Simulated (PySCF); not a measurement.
# Timings for C4H8F2O2Si: KT3 and PBE0

C4H8F2O2Si (SMILES FCC1O[SiH2]OC1CF) has 17 atoms, and is taken here as neutral and with spin multiplicity 1. An NMR calculation at the PBE0/pcSseg-1 level (200 basis functions) finished in 54 s in PySCF, on 1 thread of an Arm Neoverse N1. Every run below took under five minutes.

Neighbour distances include: Si–O 1.68 Å, C–F 1.38 Å, C–O 1.41 to 1.42 Å, C–C 1.51 to 1.55 Å. NMR calculations, run with PySCF 2.14.0 (with in-house routines). Settings: pcSseg-1 (200 functions); density fitting. Hardware for each run: 1 thread of an Arm Neoverse N1.
- KT3: 75 s; mean C shielding 101.9 ppm, mean H shielding 26.61 ppm, HOMO–LUMO gap 6.08 eV
- PBE0 (continuum solvent, dimethylsulfoxide): 54 s; mean C shielding 103.7 ppm, mean H shielding 26.42 ppm, HOMO–LUMO gap 8.48 eV

No ratio is drawn from the two times, since the runs differ in settings.

Each time is the wall time of a single run on a host shared with other jobs, which makes it rough. The results hold for the settings shown, and need not be converged.
